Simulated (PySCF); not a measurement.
Timings for C3H11B2N: LDA, PBE0 and more

C3H11B2N (SMILES BNBCCC) has 17 atoms, and is taken here as neutral and with spin multiplicity 1. An NMR calculation at the PBE0/pcSseg-1 level (157 basis functions) took 23 s in PySCF, on 1 thread of an Arm Neoverse V1. Every run below took under a minute.

Neighbour distances include: B–N 1.41 Å, C–C 1.53 Å, B–C 1.59 Å, N–H 1.01 Å. NMR calculations, computed with PySCF 2.14.0 (with in-house routines). Settings: density fitting.

Method  Basis                     Mean C shielding (ppm)  Mean H shielding (ppm)  HOMO–LUMO gap (eV)  Wall time  Hardware                   Notes
LDA     pcseg-1 (139 functions)   169.9                   28.04                   4.93                13 s       1 thread, Arm Neoverse V2
OLYP    pcSseg-1 (157 functions)  159.6                   28.65                   5.29                25 s       1 thread, Arm Neoverse V1  also field gradients
PBE0    pcSseg-1 (157 functions)  164.9                   28.67                   7.53                23 s       1 thread, Arm Neoverse V1  also field gradients and fields on a grid

No ratio to LDA/pcseg-1 is drawn for PBE0/pcSseg-1, since the runs differ in hardware and settings.

Times are wall-clock times, each measured once on a shared host, where other jobs can slow it. The results hold for the settings shown, and need not be converged.
